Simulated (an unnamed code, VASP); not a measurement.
# Timings for I: PBE, r²SCANh and more

The system is a crystal of composition I. A run at the r²SCANh-D3(BJ) level (1 atom, 5×5×5 k mesh) finished in 7.7 s in the unnamed code, on 2 threads of an Arm Neoverse V2.

Cell: 1 atom, space group Im-3m, edges of 3.619 Å, angles of 109.5°, 36.48 Å³ per atom. Single points with forces and stress, computed with the unnamed code. Settings: no spin polarisation.
- PBE (plane waves to 420 eV with PAW; 9×9×9 mesh; also fields on a grid): 1.3 s on 2 threads of an Arm Neoverse V2; no gap, pressure −0.2 GPa
- r²SCAN (plane waves to 500 eV with PAW; 6×6×6 mesh): 2.6 s on 1 thread of an Intel Xeon Platinum 8259CL (Cascade Lake); no gap, pressure −0.6 GPa
- r²SCANh-D3(BJ) (plane waves to 500 eV with PAW; 5×5×5 mesh): 7.7 s on 2 threads of an Arm Neoverse V2; no gap, pressure −2.4 GPa

No ratio to PBE is drawn for r²SCAN or r²SCANh-D3(BJ), since the runs differ in hardware or settings.

The starting cell is the same as above. Relaxations of cell and atoms, computed with VASP 6.6.1. Settings: no spin polarisation.
- PBEsol (plane waves to 500 eV with PAW (I); 15×15×15 mesh): relaxed volume 32.62 Å³/atom, no gap
- r²SCAN (plane waves to 600 eV with PAW (I); 9×9×9 mesh): relaxed volume 36.12 Å³/atom, no gap

The r²SCANh-D3(BJ) run was launched with `dft run input.yaml --threads 2 --pin off --max-ram 5632MiB --backend cpu --events-out ev --progress --plain --runs-dir out`.

Each time is the wall time of a single run on a host shared with other jobs, which makes it rough. The times of the unnamed code are those of a development build of December 2026. Results belong to these settings; their convergence is not shown here.
